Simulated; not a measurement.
# Al3H2: results and run times by method

The system is a crystal of composition Al3H2. A run at the r²SCAN level (5 atoms, 12×12×4 k mesh) needed 7.3 s, on 1 thread of an AMD EPYC 7R43 (Zen 3). Every run below took under ten seconds.

Cell: 5 atoms, space group P-3m1, edges of 2.833, 2.833 and 11.723 Å, angles of 90°, 90° and 120°, 16.30 Å³ per atom. Single points with forces and stress, computed with an electronic-structure code. Settings: no spin polarisation.
- PBE (plane waves to 420 eV with PAW; 12×12×2 mesh): 0.63 s on 4 threads of an AMD EPYC 7R43 (Zen 3); no gap, pressure 0.0 GPa, largest force 0.029 eV/Å
- r²SCAN (plane waves to 500 eV with PAW; 12×12×4 mesh): 7.3 s on 1 thread of an AMD EPYC 7R43 (Zen 3); no gap, pressure −1.8 GPa, largest force 0.269 eV/Å

No cost ratio is given, since the runs differ in hardware and settings.

The r²SCAN run was launched with `dft run input.yaml --threads 1 --pin off --max-ram 2560MiB --backend cpu --events-out ev --progress --plain --runs-dir out`.

Each time is the wall time of a single run on a shared host, where other jobs can slow it. The times of the program are those of a development build of December 2026. The results hold for the settings shown, and need not be converged.
